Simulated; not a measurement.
# Cd5O5: results and run times by method

Cd5O5 has 10 atoms, and is taken here with a charge of +1 and with spin multiplicity 2. A run at the HSE06-D4/def2-SVP level (225 basis functions) finished in 23 s, on 4 threads of an Intel Xeon 6975P-C (Granite Rapids), building on an earlier run. Every run below took under a minute.

Neighbour distances: Cd–Cd 2.69 to 3.12 Å, Cd–O 1.98 to 2.48 Å, O–O 1.39 to 1.43 Å. Single points, computed with an electronic-structure code. Settings: def2-SVP (225 functions); unrestricted; no search from other starts; core potential. Each run used 4 threads of an Intel Xeon 6975P-C (Granite Rapids).

| Method | Energy (hartree) | Wall time | Notes |
| --- | --- | --- | --- |
| PBE-D4 | −1213.76341 | 6.5 s | started from an earlier run |
| HSE06-D4 | −1213.62199 | 23 s | started from an earlier run |
| PBE0-D4 | −1213.64090 | 24 s |  |

No ratio to PBE-D4 is drawn for HSE06-D4 or PBE0-D4, because of different settings or a start from an earlier run.

The HSE06-D4 run was launched with `dft run in.yaml --threads 4 --pin off --events-out ev --progress --plain --max-ram 4787MiB`.

Times are wall-clock times, each measured once on a shared host, where other jobs can slow it. The program was a development build of December 2026, and later builds may differ in speed. The results hold for the settings shown, and need not be converged.
